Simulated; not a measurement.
# Timings for C3HFO: HF and r²SCAN

C3HFO has 6 atoms, and is taken here as neutral and with spin multiplicity 1. A run at the r²SCAN-D4/def2-SVP level (75 basis functions) took 0.65 s, on 2 threads of an Intel Xeon 6975P-C (Granite Rapids).

Neighbour distances: C–O 1.23 to 1.49 Å, C–C 1.25 to 1.49 Å, F–H 0.94 Å. No bond of normal length joins C3O and HF, which come within 1.95 Å. Single points, run with an electronic-structure code. Each one ran with 2 threads of an Intel Xeon 6975P-C (Granite Rapids).
- r²SCAN-D4 (def2-SVP, 75 functions; no search from other starts): 0.65 s; energy −289.29618 hartree
- HF (STO-3G, 26 functions): 0.08 s; energy −284.29444 hartree

No cost ratio is given, since the runs differ in settings.

The r²SCAN-D4/def2-SVP run was launched with `dft run input.yaml --threads 2 --pin off --max-ram 4350MiB --events-out events.jsonl --progress --plain --runs-dir runs`.

Each time is the wall time of a single run on a host shared with other jobs, which makes it rough. The program was a development build of December 2026, and later builds may differ in speed. Unless noted, its times include a search for a lower state from other starts. The results hold for the settings shown, and need not be converged.
